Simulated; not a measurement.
# CuB27As27 at 3 levels of theory: results, times and hardware

The system is a supercell of composition CuB27As27. A run at the HSE06 level (55 atoms, 1×1×1 shifted k mesh) needed 44 s, on one NVIDIA H100 GPU and 2 threads of an AMD EPYC 7R13 (Zen 3). Every run below took under a minute.

Cell: 55 atoms, edges of 10.202 Å, angles of 60°, 13.65 Å³ per atom. Single points with forces, run with an electronic-structure code. Settings: spin-polarised; total moment held. Each run used one NVIDIA H100 GPU and 2 threads of an AMD EPYC 7R13 (Zen 3).

| Method | Basis | k mesh | Gap (eV) | Largest force (eV/Å) | Net moment (μB) | Wall time |
| --- | --- | --- | --- | --- | --- | --- |
| PBE | PAW (an earlier set), 420 eV | 2×2×2 shifted | none | 0.325 | 1.00 | 18 s |
| r²SCAN | PAW (an earlier set), 500 eV | 1×1×1 shifted | 0.22 | 0.298 | 1.00 | 11 s |
| HSE06 | PAW (an earlier set), 420 eV | 1×1×1 shifted | – | 0.273 | – | 44 s |

No ratio to PBE is drawn for r²SCAN or HSE06, since the runs differ in settings. At one k point in this cell, the results of HSE06 may be off.

Each time is the wall time of a single run on a host shared with other jobs, which makes it rough. Other jobs may have used the GPU too. The program was a development build of December 2026, and later builds may differ in speed. With spin, its times can include a search for a lower state. Gaps lie between the cell's highest filled and lowest empty level on the k mesh. The 1×1×1 mesh is coarse, and a denser one would cost more. Results belong to these settings; their convergence is not shown here.
